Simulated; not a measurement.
How long does CCSD(T) take for C4H8BClSi?

C4H8BClSi (SMILES C#CB(Cl)[SiH](C)C) has 15 atoms, and is taken here as neutral and with spin multiplicity 1. A run at the CCSD(T)/def2-SVP level (146 basis functions) finished in 26 s, on 4 threads of an Arm Neoverse V1. Every run below took under a minute.

Neighbour distances include: B–Cl 1.76 Å, Si–C 1.89 Å, B–Si 2.03 Å, C–C 1.22 Å. Single points, computed with an electronic-structure code. Each run used 4 threads of an Arm Neoverse V1.

Method   Basis                       Energy (hartree)  Correlation energy (hartree)  Wall time  Notes
MP2      def2-TZVPP (351 functions)  −930.39490        −1.05973                      9.9 s      15 frozen orbitals
CCSD(T)  def2-SVP (146 functions)    −929.83143        −0.95514                      26 s       15 frozen orbitals

No ratio is drawn from the two times, since the runs differ in settings.

Another geometry was used too. Neighbour distances include: B–Cl 1.72 Å, Si–C 1.91 Å, B–Si 1.99 Å, C–C 1.21 Å. Single point, computed with an electronic-structure code. Settings: def2-SVP (146 functions); no search from other starts. r²SCAN-D4 took 2.3 s on 4 threads of an Arm Neoverse V1. Result: energy −931.23183 hartree.

The CCSD(T)/def2-SVP run was launched with:
    dft run input.yaml --threads 4 --pin off --max-ram 7830MiB --events-out events.jsonl --progress --plain --runs-dir runs

Times are wall-clock times, each measured once on a shared host, where other jobs can slow it. The program was a development build of December 2026, and later builds may differ in speed. Unless noted, its times include a search for a lower state from other starts. The results hold for the settings shown, and need not be converged.
